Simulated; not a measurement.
# C8H18O: results and run times by method

C8H18O has 27 atoms, and is taken here with a charge of −1 and with spin multiplicity 2. A run at the r²SCANh/cc-pVDZ level (216 basis functions) needed 11 s, on 4 threads of an AMD EPYC 7R13 (Zen 3). Every run below took under a minute.

Neighbour distances: C–O 1.40 to 1.43 Å, C–C 1.52 Å, C–H 1.09 to 1.10 Å. Single points, computed with an electronic-structure code.
- revPBE-D4 (ANO-RCC-VTZP, 522 functions; unrestricted; also forces): 21 s on one NVIDIA H100 GPU and 4 threads of an AMD EPYC 7R13 (Zen 3); energy −391.17500 hartree
- r²SCANh (cc-pVDZ, 216 functions; unrestricted; no search from other starts; also forces): 11 s on 4 threads of an AMD EPYC 7R13 (Zen 3); energy −390.57162 hartree
- RPA@HF (STO-3G, 63 functions; 9 frozen orbitals; restricted open-shell): 1.3 s on 4 threads of an AMD EPYC 7R13 (Zen 3); energy −383.75027 hartree, correlation energy −0.60385 hartree

No ratio to revPBE-D4/ANO-RCC-VTZP is drawn for r²SCANh/cc-pVDZ or RPA@HF/STO-3G, since the runs differ in hardware and settings.

The r²SCANh/cc-pVDZ run was launched with `dft run in.yaml --threads 4 --pin off --events-out ev --progress --plain --max-ram 41984MiB --backend cpu`.

Each time is the wall time of a single run on a host shared with other jobs, which makes it rough. Other jobs may have used the GPU too. The times of the program are those of a development build of December 2026. Unless noted, its times include a search for a lower state from other starts. The results hold for the settings shown, and need not be converged.
